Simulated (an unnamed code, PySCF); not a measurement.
# What PBE and CCSD(T) cost for HfH2OF4

HfH2OF4 has 8 atoms, and is taken here as neutral and with spin multiplicity 1. A run at the CCSD(T)/def2-TZVPP level (239 basis functions) needed 4.4 min in the unnamed code, on 8 threads of an Intel Xeon at 2.5 GHz.

Neighbour distances: Hf–F 1.90 to 1.93 Å, Hf–O 2.37 Å, O–H 0.96 Å. Single points, run with the unnamed code. Settings: core potential. Hardware for each run: 8 threads of an Intel Xeon at 2.5 GHz.

| Method | Basis | Energy (hartree) | Correlation energy (hartree) | HOMO–LUMO gap (eV) | Wall time | Notes |
| --- | --- | --- | --- | --- | --- | --- |
| BLYP-D4 | def2-TZVPP (239 functions) | −524.38126 | – | – | 7.5 s |  |
| PBE-D4 | def2-TZVPP (239 functions) | −523.99428 | – | – | 7.0 s |  |
| B97M-V | def2-TZVPP (239 functions) | −524.26554 | – | – | 13 s |  |
| r²SCAN-D4 | def2-TZVPP (239 functions) | −524.25679 | – | – | 8.0 s |  |
| B3LYP-D4 | def2-TZVPP (239 functions) | −524.45383 | – | – | 10 s |  |
| PBE0-D4 | def2-TZVPP (239 functions) | −523.95153 | – | 10.37 | 9.6 s |  |
| ωB97M-V | def2-TZVPP (239 functions) | −524.23202 | – | – | 15 s |  |
| PBE-QIDH | def2-TZVPP (239 functions) | −523.81865 | – | – | 14 s | 5 frozen orbitals |
| MP2 | def2-QZVPP (426 functions) | −523.64416 | −1.75236 | – | 42 s | 5 frozen orbitals |
| RPA@PBE | def2-TZVPP (239 functions) | −524.11322 | −2.34439 | – | 14 s | 5 frozen orbitals |
| CCSD(T) | def2-TZVPP (239 functions) | −523.49865 | −1.62950 | – | 4.4 min | 5 frozen orbitals |

At the same numerical settings on the same kind of machine, CCSD(T)/def2-TZVPP took about 20 times as long as B97M-V/def2-TZVPP. No ratio to B97M-V/def2-TZVPP is drawn for the other higher levels, because of different settings or possibly different loads on the hosts.

Neighbour distances: Hf–F 1.90 to 1.93 Å, Hf–O 2.37 Å, O–H 0.96 Å. Single points, run with PySCF 2.14.0. Settings: density fitting; core potential. Each one ran with 2 threads of an Intel Xeon Platinum 8259CL (Cascade Lake).

| Method | Basis | Energy (hartree) | Correlation energy (hartree) | HOMO–LUMO gap (eV) | Dipole (D) | Notes |
| --- | --- | --- | --- | --- | --- | --- |
| PBE-D4 | def2-TZVPP (239 functions) | −523.99440 | – | 7.56 | 4.75 |  |
| r²SCAN-D4 | def2-TZVPP (239 functions) | −524.25692 | – | 8.69 | 4.85 |  |
| ωB97M-V | def2-TZVPP (239 functions) | −524.23213 | – | 14.19 | 4.93 |  |
| PBE-QIDH | def2-TZVPP (239 functions) | −523.81858 | – | – | – | 5 frozen orbitals |
| MP2 | def2-TZVPP (239 functions) | −523.45361 | −1.58453 | – | – | 5 frozen orbitals |
| CCSD(T) | def2-SVP (112 functions) | −522.45365 | −1.20520 | – | – | 5 frozen orbitals |

The CCSD(T)/def2-TZVPP run was launched with `dft run in.yaml --threads 8 --pin off --events-out ev --progress --plain --max-ram 19148MiB`.

Times are wall-clock times, each measured once on a host shared with other jobs, which makes it rough. The unnamed code was a development build of December 2026, and later builds may differ in speed. Unless noted, its times include a search for a lower state from other starts. Results belong to these settings; their convergence is not shown here.
